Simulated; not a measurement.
How long does CCSD(T) take for Li3I3?

Li3I3 has 6 atoms, and is taken here as neutral and with spin multiplicity 1. A run at the CCSD(T)/def2-SVP level (105 basis functions) took 16 s, on 4 threads of an Arm Neoverse V1, building on an earlier run.

Neighbour distances: Li–I 2.56 Å. Single points, computed with an electronic-structure code. Settings: no search from other starts; core potential; started from an earlier run. Each one ran with 4 threads of an Arm Neoverse V1.

Method     Basis                      Energy (hartree)  Correlation energy (hartree)  HOMO–LUMO gap (eV)  Wall time  Notes
BLYP-D4    def2-TZVP (192 functions)  −915.85704        –                             4.64                2.3 s
PBE-D4     def2-TZVP (192 functions)  −915.91436        –                             4.79                2.3 s
r²SCAN-D4  def2-TZVP (192 functions)  −916.36143        –                             5.62                4.9 s
HF         def2-TZVP (192 functions)  −912.69747        –                             10.66               3.4 s
B3LYP-D4   def2-TZVP (192 functions)  −916.34676        –                             5.98                3.6 s
PBE0-D4    def2-TZVP (192 functions)  −916.01404        –                             6.47                4.0 s
ωB97M-V    def2-TZVP (192 functions)  −915.95420        –                             9.54                12 s
PBE-QIDH   def2-TZVP (192 functions)  −915.56733        –                             –                   7.0 s      12 frozen orbitals
MP2        def2-TZVP (192 functions)  −914.30324        −1.60574                      –                   3.6 s      12 frozen orbitals
RPA@PBE    def2-TZVP (192 functions)  −914.73708        −2.07200                      –                   7.5 s      12 frozen orbitals
CCSD(T)    def2-SVP (105 functions)   −913.07095        −0.41280                      –                   16 s       12 frozen orbitals

No ratio to PBE-D4/def2-TZVP is drawn for the higher levels, because of different settings or a start from an earlier run.

The CCSD(T)/def2-SVP run was launched with:
    dft run in.yaml --threads 4 --pin off --events-out ev --progress --plain --max-ram 3916MiB

Each time is the wall time of a single run on a host shared with other jobs, which makes it rough. The times of the program are those of a development build of December 2026. The results hold for the settings shown, and need not be converged.
